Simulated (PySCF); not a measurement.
Timings for C6H9FGaN: ωB97X-D and PBE0

C6H9FGaN (SMILES FCc1ccc[n+]([GaH3-])c1) has 18 atoms, and is taken here as neutral and with spin multiplicity 1. An NMR calculation at the PBE0/pcSseg-1 level (222 basis functions) needed 98 s in PySCF, on 1 thread of an Intel Xeon at 2.5 GHz. Every run below took under five minutes.

Neighbour distances include: Ga–N 2.13 Å, C–F 1.37 Å, C–N 1.33 to 1.34 Å, C–C 1.39 to 1.50 Å. NMR calculations, computed with PySCF 2.14.0 (with in-house routines). Settings: pcSseg-1 (222 functions); density fitting. Hardware for each run: 1 thread of an Intel Xeon at 2.5 GHz.

Method   Mean C shielding (ppm)  Mean H shielding (ppm)  HOMO–LUMO gap (eV)  Wall time  Notes
PBE0     47.8                    24.72                   6.26                98 s       continuum solvent, water
ωB97X-D  48.1                    24.88                   8.77                2.4 min

No cost ratio is given, since the runs differ in settings.

Times are wall-clock times, each measured once on a host shared with other jobs, which makes it rough. The results hold for the settings shown, and need not be converged.
